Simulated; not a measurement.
# The cost of calculations on C2H3ClCuN

C2H3ClCuN has 8 atoms, and is taken here with a charge of −1 and with spin multiplicity 2. A run at the PBE0-D4/def2-TZVPD level (232 basis functions) finished in 19 s, on 4 threads of an Arm Neoverse V2, building on an earlier run. Every run below took under a minute.

Neighbour distances include: Cu–Cl 2.10 Å, Cu–N 1.85 Å, C–N 1.16 Å, C–C 1.45 Å. Single points, run with an electronic-structure code. Settings: def2-TZVPD (232 functions); unrestricted; no search from other starts; started from an earlier run. Each run used 4 threads of an Arm Neoverse V2.

| Method | Energy (hartree) | Wall time |
| --- | --- | --- |
| PBE-D4 | −2233.04781 | 15 s |
| r²SCAN-D4 | −2233.51446 | 31 s |
| PBE0-D4 | −2233.07739 | 19 s |

No ratio to PBE-D4 is drawn for r²SCAN-D4 or PBE0-D4, because of a start from an earlier run. The highest filled level lies above zero in at least one run, where the extra charge is then held only by the finite basis.

The PBE0-D4 run was launched with `dft run in.yaml --threads 4 --pin off --events-out ev --progress --plain --max-ram 3916MiB`.

Each time is the wall time of a single run on a host shared with other jobs, which makes it rough. The program was a development build of December 2026, and later builds may differ in speed. Results belong to these settings; their convergence is not shown here.
